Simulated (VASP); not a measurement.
How long does r²SCAN take for Mg2Pd?

The system is a crystal of composition Mg2Pd. A run at the r²SCAN level (3 atoms, 13×13×13 k mesh) finished in 20 min in VASP, with 1 MPI rank on an AMD EPYC (Zen 5).

Cell: 3 atoms, space group I4/mmm, edges of 5.536 Å, angles of 146°, 146° and 48.9°, 17.64 Å³ per atom. Single points with forces and stress, run with VASP 6.6.1. Settings: no spin polarisation.

Method  Basis                 k mesh    Gap (eV)  Pressure (GPa)  Largest force (eV/Å)  Wall time  Hardware                                                 Notes
LDA     PAW (Mg, Pd), 520 eV  12×12×12  none      −4.0            0.201                 3.5 min    1 MPI rank, Intel Xeon Platinum 8488C (Sapphire Rapids)  also fields on a grid
PBEsol  PAW (Mg, Pd), 520 eV  12×12×12  none      −0.6            0.072                 5.9 min    1 MPI rank, AMD EPYC 7R13 (Zen 3)
r²SCAN  PAW (Mg, Pd), 660 eV  13×13×13  none      0.0             0.056                 20 min     1 MPI rank, AMD EPYC (Zen 5)

No ratio to LDA is drawn for r²SCAN, since the runs differ in hardware and settings. The time of r²SCAN includes a first step with PBE, which took 3.8 min.

Each step of the r²SCAN run was launched with:
    mpirun -np 1 vasp_std > vasp.out

Times are wall-clock times, each measured once on a shared host, where other jobs can slow it. The results hold for the settings shown, and need not be converged.
